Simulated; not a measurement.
# How long does CCSD(T) take for CH7NOSSi?

CH7NOSSi (SMILES C[Si](N)(O)S) has 12 atoms, and is taken here as neutral and with spin multiplicity 1. A run at the CCSD(T)/def2-TZVPP level (275 basis functions) needed 2.8 min, on 4 threads of an Arm Neoverse V2.

Neighbour distances include: Si–S 2.14 Å, Si–O 1.64 Å, Si–N 1.71 Å, Si–C 1.86 Å. Single points, run with an electronic-structure code. Each run used 4 threads of an Arm Neoverse V2.

| Method | Basis | Energy (hartree) | Correlation energy (hartree) | HOMO–LUMO gap (eV) | Dipole (D) | Wall time | Notes |
| --- | --- | --- | --- | --- | --- | --- | --- |
| LDA | def2-TZVPP (275 functions) | −856.30275 | – | 5.35 | – | 1.2 s |  |
| revPBE-D4 | def2-TZVPP (275 functions) | −860.05087 | – | 5.41 | – | 1.9 s |  |
| B97M-V | def2-TZVPP (275 functions) | −860.01216 | – | 5.93 | – | 8.5 s |  |
| r²SCAN-D4 | def2-TZVPP (275 functions) | −860.07582 | – | 6.22 | 3.29 | 4.5 s | also forces |
| HSE06-D4 | def2-TZVPP (275 functions) | −859.74699 | – | 6.73 | – | 3.2 s |  |
| PBE0-D4 | def2-TZVPP (275 functions) | −859.77041 | – | 7.50 | – | 3.0 s |  |
| ωB97X-V | def2-TZVPP (275 functions) | −860.05667 | – | 11.76 | – | 7.5 s |  |
| PBE-QIDH | def2-TZVPP (275 functions) | −859.57378 | – | – | – | 5.5 s | 13 frozen orbitals |
| MP2 | def2-QZVPP (521 functions) | −858.99529 | −1.00532 | – | – | 21 s | 13 frozen orbitals |
| RPA@PBE | def2-TZVPP (275 functions) | −859.42409 | −1.52185 | – | – | 4.9 s | 13 frozen orbitals |
| CCSD(T) | def2-TZVPP (275 functions) | −858.97822 | −1.01742 | – | – | 2.8 min | 13 frozen orbitals |

At the same numerical settings on the same kind of machine, PBE-QIDH/def2-TZVPP took about 4.4 times as long as LDA/def2-TZVPP, RPA@PBE/def2-TZVPP about 3.9 times and CCSD(T)/def2-TZVPP about 130 times. No ratio to LDA/def2-TZVPP is drawn for r²SCAN-D4/def2-TZVPP or MP2/def2-QZVPP, since the runs differ in settings.

The CCSD(T)/def2-TZVPP run was launched with `dft run in.yaml --threads 4 --pin off --events-out ev --progress --plain --max-ram 10444MiB`.

Each time is the wall time of a single run on a host shared with other jobs, which makes it rough. The program was a development build of December 2026, and later builds may differ in speed. Unless noted, its times include a search for a lower state from other starts. Results belong to these settings; their convergence is not shown here.
